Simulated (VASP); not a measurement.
The cost of calculations on Mg9Zn7O16

The system is a periodic cell of composition Mg9Zn7O16. A run at the HSE06 level (64 atoms, 1×1×1 k mesh) needed 11 min in VASP, on one NVIDIA H100 GPU and 1 MPI rank on an AMD EPYC 7R13 (Zen 3).

Cell: 64 atoms, space group Cm, edges of 8.476 Å, angles of 90°, 9.52 Å³ per atom. Single points with forces and stress, computed with VASP 6.6.1. Settings: plane waves to 520 eV with PAW (Mg, O, Zn); no spin polarisation.

Method  k mesh         Gap (eV)  Pressure (GPa)  Largest force (eV/Å)  Wall time  Hardware                                             Notes
PBEsol  1×1×1 shifted  3.37      0.2             0.090                 28 min     1 MPI rank, AMD EPYC 7R13 (Zen 3)                    symmetry off
HSE06   1×1×1          4.02      0.0             0.170                 11 min     1 × NVIDIA H100 + 1 MPI rank, AMD EPYC 7R13 (Zen 3)  PRECFOCK = Fast; also fields on a grid

No ratio is drawn from the two times, since the runs differ in hardware and settings. The time of HSE06 includes a first step with PBE, which took 1.7 min.

Each step of the HSE06 run was launched with:
    mpirun -np 1 vasp_gam > vasp.out

Times are wall-clock times, each measured once on a host shared with other jobs, which makes it rough. Other jobs may have used the GPU too. Gaps are read on the k mesh, which can miss the band edges. The 1×1×1 mesh is coarse, and a denser one would cost more. Results belong to these settings; their convergence is not shown here.
